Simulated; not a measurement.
# How long does HSE06 take for GaBN2?

The system is a crystal of composition GaBN2. A run at the HSE06 level (4 atoms, 9×9×4 k mesh) needed 75 s, on 4 threads of an Arm Neoverse V1. Every run below took under five minutes.

Cell: 4 atoms, space group Cm, edges of 2.997, 2.912 and 4.778 Å, angles of 90°, 90° and 121°, 8.94 Å³ per atom. Single points with forces, stress and bands on a path, computed with an electronic-structure code. Settings: no spin polarisation. Each run used 4 threads of an Arm Neoverse V1.
- PBE (plane waves to 420 eV with PAW; 12×12×6 mesh): 4.7 s; gap 3.25 eV, pressure −2.0 GPa, largest force 0.251 eV/Å
- r²SCAN (plane waves to 500 eV with PAW; 12×12×6 mesh; also fields on a grid): 11 s; gap 3.68 eV, pressure −7.7 GPa, largest force 0.000 eV/Å
- HSE06 (plane waves to 420 eV with PAW; 9×9×4 mesh): 75 s; gap 4.62 eV, pressure −9.3 GPa, largest force 0.122 eV/Å

No ratio to PBE is drawn for r²SCAN or HSE06, since the runs differ in settings.

The HSE06 run was launched with `dft run input.yaml --threads 4 --pin off --max-ram 3686MiB --backend cpu --events-out ev --progress --plain --runs-dir out`.

Each time is the wall time of a single run on a shared host, where other jobs can slow it. The times of the program are those of a development build of December 2026. Gaps are read on the k mesh, which can miss the band edges. The results hold for the settings shown, and need not be converged.
